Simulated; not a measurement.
# How long does HSE06 take for B63N63Br?

The system is a supercell of composition B63N63Br with a charge of +1 per cell. A run at the HSE06 level (127 atoms, 1×1×1 shifted k mesh) finished in 52 s, on one NVIDIA H100 GPU and 4 threads of an AMD EPYC 7R13 (Zen 3), building on an earlier run.

Cell: 127 atoms, edges of 9.953, 9.953 and 12.991 Å, angles of 90°, 90° and 120°, 8.78 Å³ per atom. Single points with forces, computed with an electronic-structure code. Settings: a 1×1×1 shifted k mesh; no spin polarisation. Each run used one NVIDIA H100 GPU and 4 threads of an AMD EPYC 7R13 (Zen 3).

| Method | Basis | Gap (eV) | Largest force (eV/Å) | Wall time | Notes |
| --- | --- | --- | --- | --- | --- |
| PBE | PAW (an earlier set), 420 eV | 0.58 | 0.004 | 5.1 s | started from an earlier run |
| r²SCAN | PAW (an earlier set), 500 eV | 0.81 | 0.265 | 8.0 s |  |
| HSE06 | PAW (an earlier set), 420 eV | 1.64 | 0.648 | 52 s | started from an earlier run; also populations and analysis of states |

No ratio to PBE is drawn for r²SCAN or HSE06, since the runs differ in settings. From PBE to HSE06 the gap goes from 0.58 to 1.64 eV.

Each time is the wall time of a single run on a host shared with other jobs, which makes it rough. Other jobs may have used the GPU too. The program was a development build of December 2026, and later builds may differ in speed. Gaps lie between the cell's highest filled and lowest empty level on the k mesh. The 1×1×1 mesh is coarse, and a denser one would cost more. Results belong to these settings; their convergence is not shown here.
